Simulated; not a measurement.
# What PBE and PBE0 cost for W2H3

W2H3 has 5 atoms, and is taken here with a charge of −1 and with spin multiplicity 3, which need not be its ground state. A run at the PBE0-D4/def2-TZVPD level (113 basis functions) took 4.6 s, on 4 threads of an Arm Neoverse V2. Every run below took under ten seconds.

Neighbour distances: W–W 2.18 Å, W–H 1.71 to 1.72 Å. Single points, run with an electronic-structure code. Settings: def2-TZVPD (113 functions); unrestricted; no search from other starts; core potential. Each run used 4 threads of an Arm Neoverse V2.

| Method | Energy (hartree) | Wall time | Notes |
| --- | --- | --- | --- |
| PBE-D4 | −135.95956 | 3.6 s | started from an earlier run |
| r²SCAN-D4 | −135.93311 | 6.0 s | started from an earlier run |
| PBE0-D4 | −135.83221 | 4.6 s |  |

No ratio to PBE-D4 is drawn for r²SCAN-D4 or PBE0-D4, because of different settings or a start from an earlier run. The highest filled level lies above zero in at least one run, where the extra charge is then held only by the finite basis. ⟨S²⟩ of the unrestricted determinant reaches 2.61, against 2.00 for a pure spin state.

The PBE0-D4 run was launched with `dft run in.yaml --threads 4 --pin off --events-out ev --progress --plain --max-ram 3916MiB`.

Times are wall-clock times, each measured once on a host shared with other jobs, which makes it rough. The program was a development build of December 2026, and later builds may differ in speed. The results hold for the settings shown, and need not be converged.
